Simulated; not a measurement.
# The cost of calculations on Ga32N31I

The system is a supercell of composition Ga32N31I with a charge of −1 per cell. A run at the HSE06 level (64 atoms, 1×1×1 shifted k mesh) needed 48 s, on one NVIDIA GB300 GPU and 8 threads of an Arm Neoverse V2. Every run below took under a minute.

Cell: 64 atoms, edges of 8.996 Å, angles of 90°, 11.38 Å³ per atom. Single point with forces, populations and analysis of states, computed with an electronic-structure code. Settings: plane waves to 420 eV with PAW; a 1×1×1 shifted k mesh; spin-polarised; symmetry off. HSE06 took 48 s on one NVIDIA GB300 GPU and 8 threads of an Arm Neoverse V2. Result: gap 0.49 eV, largest force 0.299 eV/Å, net moment 1.00 μB.

At one k point in this cell, the results of HSE06 may be off.

Starting cell: 64 atoms, edges of 8.996 Å, angles of 90°, 11.38 Å³ per atom. Its atoms' positions may differ from those above. Relaxation of the atoms, computed with an electronic-structure code. Further output: populations. Settings: plane waves to 420 eV with PAW; a 1×1×1 shifted k mesh; spin-polarised; symmetry off. PBEsol took 22 s on one NVIDIA GB300 GPU and 8 threads of an Arm Neoverse V2. Result: gap 0.12 eV, net moment 1.00 μB.

The HSE06 run was launched with `dft run in.yaml --threads 8 --pin off --max-ram 118750MiB --runs-dir r --events-out ev --progress --plain --backend cuda --devices 0,`.

Each time is the wall time of a single run on a shared host, where other jobs can slow it. Other jobs may have used the GPU too. The program was a development build of December 2026, and later builds may differ in speed. With spin, its times can include a search for a lower state. Gaps lie between the cell's highest filled and lowest empty level on the k mesh. The 1×1×1 mesh is coarse, and a denser one would cost more. The results hold for the settings shown, and need not be converged.
